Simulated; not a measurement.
# The cost of calculations on La35O53F

The system is a supercell of composition La35O53F. A run at the r²SCAN level (89 atoms, 1×1×1 k mesh) finished in 64 s, on 8 threads of an Arm Neoverse V2. Every run below took under five minutes.

Cell: 89 atoms, edges of 11.822, 11.822 and 12.376 Å, angles of 90°, 90° and 120°, 16.83 Å³ per atom. Single points with forces, computed with an electronic-structure code. Settings: a 1×1×1 k mesh; no spin polarisation.

| Method | Basis | Gap (eV) | Largest force (eV/Å) | Wall time | Hardware | Notes |
| --- | --- | --- | --- | --- | --- | --- |
| PBE | PAW (an earlier set), 420 eV | none | 0.011 | 15 s | 8 threads, Intel Xeon Platinum 8259CL (Cascade Lake) | started from an earlier run |
| r²SCAN | PAW (an earlier set), 500 eV | none | 0.064 | 64 s | 8 threads, Arm Neoverse V2 |  |

No ratio is drawn from the two times, since the runs differ in hardware and settings.

The r²SCAN run was launched with `dft run input.yaml --threads 8 --pin off --max-ram 19783MiB --backend cpu --events-out ev --progress --plain --runs-dir out`.

Times are wall-clock times, each measured once on a shared host, where other jobs can slow it. The program was a development build of December 2026, and later builds may differ in speed. The 1×1×1 mesh is coarse, and a denser one would cost more. Results belong to these settings; their convergence is not shown here.
